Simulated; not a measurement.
# The cost of calculations on ZrTe2

ZrTe2 has 3 atoms, and is taken here as neutral and with spin multiplicity 1. A run at the CCSD(T)/def2-TZVPP level (156 basis functions) needed 68 s, on 4 threads of an Arm Neoverse V1, building on an earlier run. Every run below took under five minutes.

Neighbour distances: Te–Te 2.74 Å, Zr–Te 2.72 Å. Single points, run with an electronic-structure code. Settings: no search from other starts; core potential; started from an earlier run. Each run used 4 threads of an Arm Neoverse V1.
- LDA (def2-TZVP, 140 functions): 0.95 s; energy −582.23588 hartree, HOMO–LUMO gap 0.22 eV
- PBE-D4 (def2-TZVP, 140 functions; also forces): 2.0 s; energy −583.11496 hartree, HOMO–LUMO gap 0.28 eV, dipole 2.59 D
- r²SCAN-D4 (def2-TZVP, 140 functions): 4.2 s; energy −583.32889 hartree, HOMO–LUMO gap 0.46 eV
- PBE0-D4 (def2-TZVP, 140 functions): 2.5 s; energy −583.11462 hartree, HOMO–LUMO gap 1.88 eV
- r²SCAN0-D4 (def2-TZVP, 140 functions): 5.5 s; energy −583.23324 hartree, HOMO–LUMO gap 1.99 eV
- CCSD(T) (def2-TZVPP, 156 functions; 8 frozen orbitals): 68 s; energy −581.77851 hartree, correlation energy −1.24609 hartree

No ratio to PBE-D4/def2-TZVP is drawn for the higher levels, since the runs differ in settings.

The CCSD(T)/def2-TZVPP run was launched with `dft run in.yaml --threads 4 --pin off --events-out ev --progress --plain --max-ram 3916MiB`.

Times are wall-clock times, each measured once on a host shared with other jobs, which makes it rough. The times of the program are those of a development build of December 2026. The results hold for the settings shown, and need not be converged.
